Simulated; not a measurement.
# Timings for CH8BInSi: LDA, CCSD(T) and more

CH8BInSi (SMILES [BH2][In]([CH3])[SiH3]) has 12 atoms, and is taken here as neutral and with spin multiplicity 1. A run at the CCSD(T)/def2-TZVPP level (266 basis functions) took 92 s, on 4 threads of an Intel Xeon Platinum 8488C (Sapphire Rapids). Every run below took under five minutes.

Neighbour distances include: In–Si 2.60 Å, In–C 2.16 Å, In–B 2.23 Å, Si–H 1.49 Å. Single points, run with an electronic-structure code. Settings: core potential. Each run used 4 threads of an Intel Xeon Platinum 8488C (Sapphire Rapids).

| Method | Basis | Energy (hartree) | Correlation energy (hartree) | HOMO–LUMO gap (eV) | Dipole (D) | Wall time | Notes |
| --- | --- | --- | --- | --- | --- | --- | --- |
| LDA | def2-TZVPP (266 functions) | −545.16333 | – | 2.45 | – | 1.2 s |  |
| revPBE-D4 | def2-TZVPP (266 functions) | −547.36142 | – | 2.65 | – | 2.0 s |  |
| B97M-V | def2-TZVPP (266 functions) | −547.30775 | – | 3.07 | – | 5.5 s |  |
| r²SCAN-D4 | def2-TZVPP (266 functions) | −547.36738 | – | 3.12 | 1.11 | 3.0 s | also forces |
| HSE06-D4 | def2-TZVPP (266 functions) | −547.14764 | – | 3.73 | – | 3.8 s |  |
| LC-ωPBE | def2-TZVPP (266 functions) | −547.26331 | – | 9.16 | – | 2.3 s |  |
| PBE0-D4 | def2-TZVPP (266 functions) | −547.16131 | – | 4.49 | – | 2.2 s |  |
| PBE-QIDH | def2-TZVPP (266 functions) | −546.85426 | – | – | – | 7.0 s | 11 frozen orbitals |
| MP2 | def2-QZVPP (506 functions) | −546.26368 | −0.91828 | – | – | 18 s | 11 frozen orbitals |
| RPA@PBE | def2-TZVPP (266 functions) | −546.47564 | −1.20166 | – | – | 4.2 s | 11 frozen orbitals |
| CCSD(T) | def2-TZVPP (266 functions) | −546.11163 | −0.77955 | – | – | 92 s | 11 frozen orbitals |

At the same numerical settings on the same kind of machine, PBE-QIDH/def2-TZVPP took about 5.8 times as long as LDA/def2-TZVPP, RPA@PBE/def2-TZVPP about 3.5 times and CCSD(T)/def2-TZVPP about 76 times. No ratio to LDA/def2-TZVPP is drawn for r²SCAN-D4/def2-TZVPP or MP2/def2-QZVPP, since the runs differ in settings.

The CCSD(T)/def2-TZVPP run was launched with `dft run in.yaml --threads 4 --pin off --events-out ev --progress --plain --max-ram 10444MiB`.

Times are wall-clock times, each measured once on a shared host, where other jobs can slow it. The times of the program are those of a development build of December 2026. Unless noted, its times include a search for a lower state from other starts. Results belong to these settings; their convergence is not shown here.
